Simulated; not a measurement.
# Cu5Al2: results and run times by method

Cu5Al2 has 7 atoms, and is taken here with a charge of −1 and with spin multiplicity 1. A run at the RPA@PBE/def2-TZVPD level (326 basis functions) needed 29 s, on 4 threads of an Arm Neoverse V1, building on an earlier run.

Neighbour distances: Cu–Cu 2.37 to 2.46 Å, Cu–Al 2.33 to 2.56 Å, Al–Al 2.78 Å. Single points, computed with an electronic-structure code. Settings: def2-TZVPD (326 functions); no search from other starts; started from an earlier run. Hardware for each run: 4 threads of an Arm Neoverse V1.

| Method | Energy (hartree) | Correlation energy (hartree) | HOMO–LUMO gap (eV) | Wall time | Notes |
| --- | --- | --- | --- | --- | --- |
| PBE-D4 | −8686.29852 | – | 1.01 | 13 s | also forces |
| r²SCAN-D4 | −8687.62131 | – | 1.11 | 29 s |  |
| HF | −8678.50203 | – | 4.39 | 22 s |  |
| PBE0-D4 | −8686.25830 | – | 2.02 | 32 s |  |
| r²SCANh-D4 | −8687.48659 | – | 1.51 | 39 s |  |
| B2PLYP | −8685.95390 | – | – | 43 s | 55 frozen orbitals |
| RPA@PBE | −8681.33318 | −3.12843 | – | 29 s | 55 frozen orbitals |

No ratio to PBE-D4 is drawn for the higher levels, since the runs differ in settings.

The RPA@PBE run was launched with `dft run in.yaml --threads 4 --pin off --events-out ev --progress --plain --max-ram 4787MiB`.

Each time is the wall time of a single run on a shared host, where other jobs can slow it. The times of the program are those of a development build of December 2026. Results belong to these settings; their convergence is not shown here.
